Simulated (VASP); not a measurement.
# What LDA and r²SCAN cost for Mn3N

The system is a crystal of composition Mn3N. A relaxation of cell and atoms at the r²SCAN level (4 atoms, 5×5×5 k mesh) took 6.9 min in VASP, with 1 MPI rank on an AMD EPYC (Zen 5).

Starting cell: 4 atoms, space group Pm-3m, edges of 3.856 Å, angles of 90°, 14.33 Å³ per atom. Relaxations of cell and atoms, run with VASP 6.6.1. Settings: no spin polarisation. Hardware for each run: 1 MPI rank on an AMD EPYC (Zen 5).

| Method | Basis | k mesh | Relaxed volume (Å³/atom) | Gap (eV) | Wall time |
| --- | --- | --- | --- | --- | --- |
| LDA | PAW (Mn_pv, N), 600 eV | 8×8×8 | 11.70 | none | 3.0 min |
| r²SCAN | PAW (Mn_pv, N), 660 eV | 5×5×5 | 12.14 | none | 6.9 min |

No cost ratio is given, since the runs differ in settings. The time of r²SCAN includes a first relaxation with PBE, which took 55 s.

Each step of the r²SCAN run was launched with `mpirun -np 1 vasp_std > vasp.out`.

Each time is the wall time of a single run on a host shared with other jobs, which makes it rough. Results belong to these settings; their convergence is not shown here.
